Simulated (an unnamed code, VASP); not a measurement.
MgTiCl6: PBEsol and r²SCAN

The system is a crystal of composition MgTiCl6. A relaxation of cell and atoms at the r²SCAN+rVV10 level (8 atoms, 6×6×6 k mesh) finished in 2.3 min in the unnamed code, on 4 threads of an Intel Xeon at 2.5 GHz (Skylake/Cascade Lake).

Starting cell: 8 atoms, space group R-3, edges of 6.528 Å, angles of 55.6°, 22.08 Å³ per atom. Relaxation of cell and atoms, computed with the unnamed code. Further output: fields on a grid. Settings: plane waves to 500 eV with PAW; a 6×6×6 k mesh; no spin polarisation. r²SCAN+rVV10 took 2.3 min on 4 threads of an Intel Xeon at 2.5 GHz (Skylake/Cascade Lake). Result: relaxed volume 21.97 Å³/atom, gap 2.12 eV.

The cell is the same as at the start above. Single point with forces, stress and fields on a grid, computed with VASP 6.6.1. Settings: plane waves to 600 eV with PAW (Cl, Mg, Ti_sv); a 4×4×4 k mesh; no spin polarisation; PBEsol. Result: gap 1.86 eV, pressure 0.0 GPa, largest force 0.019 eV/Å.

The r²SCAN+rVV10 run was launched with:
    dft run input.yaml --threads 4 --pin off --max-ram 4608MiB --backend cpu --events-out ev --progress --plain --runs-dir out

Each time is the wall time of a single run on a host shared with other jobs, which makes it rough. The unnamed code was a development build of December 2026, and later builds may differ in speed. Gaps are read on the k mesh, which can miss the band edges. The results hold for the settings shown, and need not be converged.
